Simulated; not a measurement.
# What PBE0 and CCSD(T) cost for CBrFSi

CBrFSi has 4 atoms, and is taken here as neutral and with spin multiplicity 1. A run at the CCSD(T)/def2-TZVPP level (152 basis functions) needed 20 s, on 1 thread of an Intel Xeon 6975P-C (Granite Rapids).

Neighbour distances: Si–Br 2.78 Å, C–Br 2.02 Å, Si–C 1.74 Å, C–F 1.31 Å. Single points, computed with an electronic-structure code. Each one ran with 1 thread of an Intel Xeon 6975P-C (Granite Rapids).

| Method | Basis | Energy (hartree) | Correlation energy (hartree) | HOMO–LUMO gap (eV) | Dipole (D) | Wall time | Notes |
| --- | --- | --- | --- | --- | --- | --- | --- |
| PBE0 | def2-TZVPD (177 functions) | −3001.00308 | – | 3.54 | 1.19 | 4.8 s | also forces |
| CCSD(T) | def2-TZVPP (152 functions) | −2999.43124 | −0.82893 | – | – | 20 s | 16 frozen orbitals |

No cost ratio is given, since the runs differ in settings.

The CCSD(T)/def2-TZVPP run was launched with `dft run input.yaml --threads 1 --pin off --max-ram 2610MiB --events-out events.jsonl --progress --plain --runs-dir runs`.

Each time is the wall time of a single run on a shared host, where other jobs can slow it. The times of the program are those of a development build of December 2026. Unless noted, its times include a search for a lower state from other starts. Results belong to these settings; their convergence is not shown here.
